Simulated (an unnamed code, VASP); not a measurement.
# How long does HSE06 take for Hg3Cd6Te9?

The system is an interface cell of composition Hg3Cd6Te9. A run at the HSE06 level (18 atoms, 4×4×1 k mesh) needed 26 s in the unnamed code, on one NVIDIA GB300 GPU and 8 threads of an Arm Neoverse V2.

Cell: 18 atoms, edges of 4.589, 4.589 and 33.791 Å, angles of 90°, 90° and 120°. Single point with forces, populations and analysis of states, computed with the unnamed code. Settings: plane waves to 420 eV with PAW; a 4×4×1 k mesh; no spin polarisation. HSE06 took 26 s on one NVIDIA GB300 GPU and 8 threads of an Arm Neoverse V2. Result: gap 0.67 eV, largest force 0.047 eV/Å.

The cell is the same as above. Single point with forces and stress, computed with VASP 6.6.1. Settings: plane waves to 400 eV with PAW (Cd, Hg, Te); a 6×6×1 k mesh; no spin polarisation; PBEsol. Result: no gap, largest force 0.006 eV/Å.

The HSE06 run was launched with `dft run in.yaml --threads 8 --pin off --max-ram 118750MiB --runs-dir r --events-out ev --progress --plain --backend cuda --devices 0,`.

Times are wall-clock times, each measured once on a shared host, where other jobs can slow it. Other jobs may have used the GPU too. The unnamed code was a development build of December 2026, and later builds may differ in speed. Gaps lie between the cell's highest filled and lowest empty level on the k mesh. Results belong to these settings; their convergence is not shown here.
